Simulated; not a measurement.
# C31P at 4 levels of theory: results, times and hardware

The system is a supercell of composition C31P with a charge of +1 per cell. A run at the HSE06 level (32 atoms, 1×1×1 shifted k mesh) finished in 65 s, on one NVIDIA H100 GPU and 2 threads of an AMD EPYC 7R13 (Zen 3), building on an earlier run. Every run below took under five minutes.

Cell: 32 atoms, edges of 6.186 Å, angles of 109.5°, 5.70 Å³ per atom. Single points with forces, run with an electronic-structure code. Settings: no spin polarisation. Each one ran with one NVIDIA H100 GPU and 2 threads of an AMD EPYC 7R13 (Zen 3).

| Method | Basis | k mesh | Gap (eV) | Largest force (eV/Å) | Wall time | Notes |
| --- | --- | --- | --- | --- | --- | --- |
| LDA | PAW (an earlier set), 420 eV | 1×1×1 shifted | 6.41 | 0.029 | 37 s |  |
| PBE | PAW (an earlier set), 420 eV | 2×2×2 shifted | 5.04 | 0.111 | 27 s | started from an earlier run; also populations and analysis of states |
| r²SCAN | PAW (an earlier set), 500 eV | 1×1×1 shifted | 6.92 | 0.260 | 72 s |  |
| HSE06 | PAW (an earlier set), 420 eV | 1×1×1 shifted | – | 0.054 | 65 s | started from an earlier run; also populations and analysis of states |

No ratio to PBE is drawn for r²SCAN or HSE06, since the runs differ in settings. At one k point in this cell, the results of HSE06 may be off.

Times are wall-clock times, each measured once on a host shared with other jobs, which makes it rough. Other jobs may have used the GPU too. The times of the program are those of a development build of December 2026. Gaps lie between the cell's highest filled and lowest empty level on the k mesh. The 1×1×1 mesh is coarse, and a denser one would cost more. The results hold for the settings shown, and need not be converged.
